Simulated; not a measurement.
# W17SbHS36 at 3 levels of theory: results, times and hardware

The system is a supercell of composition W17SbHS36 with a charge of +1 per cell. A run at the HSE06 level (55 atoms, 1×1×1 shifted k mesh) needed 1.9 min, on one NVIDIA H100 GPU and 2 threads of an AMD EPYC 7R13 (Zen 3), building on an earlier run. Every run below took under five minutes.

Cell: 55 atoms, edges of 9.381, 9.381 and 12.165 Å, angles of 90°, 90° and 120°, 16.86 Å³ per atom. Single points with forces, computed with an electronic-structure code. Settings: a 1×1×1 shifted k mesh; spin-polarised; total moment held. Each run used one NVIDIA H100 GPU and 2 threads of an AMD EPYC 7R13 (Zen 3).
- PBE (plane waves to 550 eV with PAW (an earlier set)): 7.6 s; gap 0.22 eV, largest force 0.010 eV/Å, net moment 1.00 μB
- r²SCAN (plane waves to 500 eV with PAW (an earlier set)): 24 s; gap 0.40 eV, largest force 0.363 eV/Å, net moment 1.00 μB
- HSE06 (plane waves to 420 eV with PAW (an earlier set); started from an earlier run; also populations, field gradients and analysis of states): 1.9 min; largest force 0.620 eV/Å

No ratio to PBE is drawn for r²SCAN or HSE06, since the runs differ in settings. At one k point in this cell, the results of HSE06 may be off.

Times are wall-clock times, each measured once on a host shared with other jobs, which makes it rough. Other jobs may have used the GPU too. The program was a development build of December 2026, and later builds may differ in speed. With spin, its times can include a search for a lower state. Gaps lie between the cell's highest filled and lowest empty level on the k mesh. The 1×1×1 mesh is coarse, and a denser one would cost more. The results hold for the settings shown, and need not be converged.
